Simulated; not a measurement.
# MoO: results and run times by method

MoO has 2 atoms, and is taken here with a charge of +1 and with spin multiplicity 6, which need not be its ground state. A run at the CCSDT(Q)/def2-TZVPP level (87 basis functions) took 26 s, on one NVIDIA H100 GPU and 2 threads of an AMD EPYC 7R13 (Zen 3). Every run below took under a minute.

Neighbour distances: Mo–O 1.99 Å. Single points, run with an electronic-structure code. Settings: unrestricted; core potential.

| Method | Basis | Energy (hartree) | Correlation energy (hartree) | Wall time | Hardware | Notes |
| --- | --- | --- | --- | --- | --- | --- |
| PBE | def2-TZVPP (87 functions) | −142.95334 | – | 17 s | 1 thread, AMD EPYC 7R13 (Zen 3) |  |
| r²SCAN | def2-TZVPP (87 functions) | −143.01655 | – | 35 s | 1 thread, AMD EPYC 7R13 (Zen 3) |  |
| HF | def2-TZVPP (87 functions) | −142.14307 | – | 4.9 s | 1 thread, AMD EPYC 7R13 (Zen 3) |  |
| B3LYP | def2-TZVPP (87 functions) | −143.03261 | – | 4.7 s | 1 thread, AMD EPYC 7R13 (Zen 3) |  |
| PBE0 | def2-TZVPP (87 functions) | −142.92747 | – | 4.8 s | 1 thread, AMD EPYC 7R13 (Zen 3) |  |
| ωB97M-V | def2-TZVPP (87 functions) | −142.90477 | – | 28 s | 1 thread, AMD EPYC 7R13 (Zen 3) |  |
| B2PLYP | def2-TZVPP (87 functions) | −142.79321 | – | 9.0 s | 1 thread, AMD EPYC 7R13 (Zen 3) | 5 frozen orbitals |
| RPA@PBE | def2-TZVPP (87 functions) | −142.59737 | −0.51156 | 18 s | 1 thread, AMD EPYC 7R13 (Zen 3) | 5 frozen orbitals |
| CCSD(T) | def2-TZVPP (87 functions) | −142.43848 | −0.29541 | 17 s | 1 × NVIDIA H100 + 2 threads, AMD EPYC 7R13 (Zen 3) | 5 frozen orbitals |
| CCSD(T) | def2-QZVPP (138 functions) | −142.46489 | −0.31610 | 16 s | 1 × NVIDIA H100 + 2 threads, AMD EPYC 7R13 (Zen 3) | 5 frozen orbitals |
| CCSDT(Q) | def2-TZVPP (87 functions) | −142.44157 | −0.29850 | 26 s | 1 × NVIDIA H100 + 2 threads, AMD EPYC 7R13 (Zen 3) | 5 frozen orbitals |

No ratio to PBE/def2-TZVPP is drawn for the higher levels, because of different hardware or settings or searches for a lower state. CCSDT(Q)/def2-TZVPP lies 3.09 millihartree below CCSD(T)/def2-TZVPP.

The CCSDT(Q)/def2-TZVPP run was launched with `dft run in.yaml --threads 2 --pin off --events-out ev --progress --plain --max-ram 23808MiB --backend cuda --devices 0, --max-vram 18GiB`.

Times are wall-clock times, each measured once on a shared host, where other jobs can slow it. Other jobs may have used the GPU too. The program was a development build of December 2026, and later builds may differ in speed. Unless noted, its times include a search for a lower state from other starts. Results belong to these settings; their convergence is not shown here.
